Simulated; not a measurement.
# SbHCl at 15 levels of theory: results, times and hardware

SbHCl has 3 atoms, and is taken here with a charge of +1 and with spin multiplicity 1. A run at the full CI/STO-3G level (37 basis functions) finished in 0.85 s, on 1 thread of an Arm Neoverse V1. Every run below took under a minute.

Neighbour distances: Sb–Cl 2.35 Å, Sb–H 1.72 Å. Single points, computed with an electronic-structure code. Settings: STO-3G (37 functions). Each run used 1 thread of an Arm Neoverse V1.

| Method | Energy (hartree) | Correlation energy (hartree) | Wall time | Notes |
| --- | --- | --- | --- | --- |
| PBE | −6708.15553 | – | 2.8 s |  |
| SVWN5 | −6701.56841 | – | 1.5 s |  |
| r²SCAN | −6709.15481 | – | 4.8 s |  |
| HF | −6706.31132 | – | 0.38 s |  |
| B3LYP | −6708.96827 | – | 1.8 s |  |
| HSE06 | −6708.57662 | – | 1.9 s |  |
| ωB97M-V | −6709.13537 | – | 23 s |  |
| B2PLYP | −6708.34118 | – | 2.5 s | 23 frozen orbitals |
| MP2 | −6706.35289 | −0.04158 | 0.44 s | 23 frozen orbitals |
| RPA@PBE | −6706.41470 | −0.12405 | 4.2 s | 23 frozen orbitals |
| CCSD(T) | −6706.37402 | −0.06270 | 0.52 s | 23 frozen orbitals |
| CCSDT | −6706.37489 | −0.06357 | 0.78 s | 23 frozen orbitals |
| CCSDT(Q) | −6706.37515 | −0.06383 | 1.1 s | 23 frozen orbitals |
| CCSDTQ | −6706.37503 | −0.06372 | 26 s | 23 frozen orbitals |
| full CI | −6706.37502 | – | 0.85 s | 23 frozen orbitals |

With matching settings and hardware, HSE06 took about 0.40 times as long as r²SCAN, and B2PLYP about 0.52 times. A ratio under one can come from fewer iterations or a quieter host. No ratio to r²SCAN is drawn for the other higher levels, because of different settings, searches for a lower state, a very short run or possibly different loads on the hosts. CCSDTQ lies 1.01 millihartree below CCSD(T).

The full CI run was launched with `dft run in.yaml --threads 1 --pin off --max-ram 2610MiB --events-out events.jsonl --progress --plain --runs-dir runs`.

Times are wall-clock times, each measured once on a host shared with other jobs, which makes it rough. The program was a development build of December 2026, and later builds may differ in speed. Unless noted, its times include a search for a lower state from other starts. Results belong to these settings; their convergence is not shown here.
